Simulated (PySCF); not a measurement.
# How long does CAM-B3LYP take for C6H10O2Se?

C6H10O2Se (SMILES CC(=O)OC1CC[Se]C1) has 19 atoms, and is taken here as neutral and with spin multiplicity 1. An NMR calculation at the CAM-B3LYP/cc-pVDZ level (189 basis functions) needed 50 s in PySCF, on 1 thread of an Arm Neoverse V2. Every run below took under a minute.

Neighbour distances: C–Se 1.97 to 1.98 Å, C–O 1.20 to 1.43 Å, C–C 1.50 to 1.52 Å, C–H 1.09 to 1.10 Å. NMR calculations, computed with PySCF 2.14.0 (with in-house routines). Settings: density fitting. Each one ran with 1 thread of an Arm Neoverse V2.

| Method | Basis | Mean C shielding (ppm) | Mean H shielding (ppm) | HOMO–LUMO gap (eV) | Wall time | Notes |
| --- | --- | --- | --- | --- | --- | --- |
| KT3 | 6-31G* (164 functions) | 134.2 | 29.73 | 4.17 | 45 s | also field gradients |
| CAM-B3LYP | cc-pVDZ (189 functions) | 135.6 | 29.14 | 8.80 | 50 s |  |

No cost ratio is given, since the runs differ in settings.

Times are wall-clock times, each measured once on a host shared with other jobs, which makes it rough. Results belong to these settings; their convergence is not shown here.
